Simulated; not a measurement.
# How long does HSE06 take for Ga47N47Se?

The system is a supercell of composition Ga47N47Se with a charge of −1 per cell. A run at the HSE06 level (95 atoms, 1×1×1 shifted k mesh) took 1.8 min, on one NVIDIA H100 GPU and 4 threads of an AMD EPYC 7R13 (Zen 3), building on an earlier run.

Cell: 95 atoms, edges of 11.150, 11.150 and 10.487 Å, angles of 90°, 90° and 120°, 11.88 Å³ per atom. Single points with forces, computed with an electronic-structure code. Settings: spin-polarised; total moment held. Each run used one NVIDIA H100 GPU and 4 threads of an AMD EPYC 7R13 (Zen 3).

| Method | Basis | k mesh | Gap (eV) | Largest force (eV/Å) | Net moment (μB) | Wall time | Notes |
| --- | --- | --- | --- | --- | --- | --- | --- |
| PBE | PAW (an earlier set), 420 eV | 2×2×2 shifted | 0.08 | 0.117 | 1.00 | 43 s | started from an earlier run; also populations, field gradients and analysis of states |
| r²SCAN | PAW (an earlier set), 500 eV | 1×1×1 shifted | 0.23 | 0.452 | 1.00 | 16 s |  |
| HSE06 | PAW (an earlier set), 420 eV | 1×1×1 shifted | 0.67 | 0.855 | 1.00 | 1.8 min | started from an earlier run; also populations, field gradients and analysis of states |

No ratio to PBE is drawn for r²SCAN or HSE06, since the runs differ in settings.

Times are wall-clock times, each measured once on a host shared with other jobs, which makes it rough. Other jobs may have used the GPU too. The program was a development build of December 2026, and later builds may differ in speed. With spin, its times can include a search for a lower state. Gaps lie between the cell's highest filled and lowest empty level on the k mesh. The results hold for the settings shown, and need not be converged.
